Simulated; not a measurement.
What r²SCAN and CCSD(T) cost for C4H9AlS

C4H9AlS (SMILES C[S][AlH][CH]1CC1) has 15 atoms, and is taken here as neutral and with spin multiplicity 1. A run at the CCSD(T)/def2-SVP level (137 basis functions) finished in 17 s, on 4 threads of an Arm Neoverse V1. Every run below took under a minute.

Neighbour distances include: Al–S 2.20 Å, C–S 1.84 Å, Al–C 1.94 Å, C–C 1.50 to 1.53 Å. Single points, run with an electronic-structure code. Each one ran with 4 threads of an Arm Neoverse V1.

Method   Basis                       Energy (hartree)  Correlation energy (hartree)  Wall time  Notes
MP2      def2-TZVPP (334 functions)  −797.17668        −0.93803                      7.8 s      14 frozen orbitals
CCSD(T)  def2-SVP (137 functions)    −796.69965        −0.85198                      17 s       14 frozen orbitals

No cost ratio is given, since the runs differ in settings.

Another geometry was used too. Neighbour distances include: Al–S 2.21 Å, C–S 1.83 Å, Al–C 1.97 Å, C–C 1.48 to 1.52 Å. Single point, computed with an electronic-structure code. Settings: def2-SVP (137 functions); no search from other starts. r²SCAN-D4 took 2.1 s on 4 threads of an Arm Neoverse V1. Result: energy −797.99633 hartree.

The CCSD(T)/def2-SVP run was launched with:
    dft run input.yaml --threads 4 --pin off --max-ram 7830MiB --events-out events.jsonl --progress --plain --runs-dir runs

Times are wall-clock times, each measured once on a shared host, where other jobs can slow it. The program was a development build of December 2026, and later builds may differ in speed. Unless noted, its times include a search for a lower state from other starts. Results belong to these settings; their convergence is not shown here.
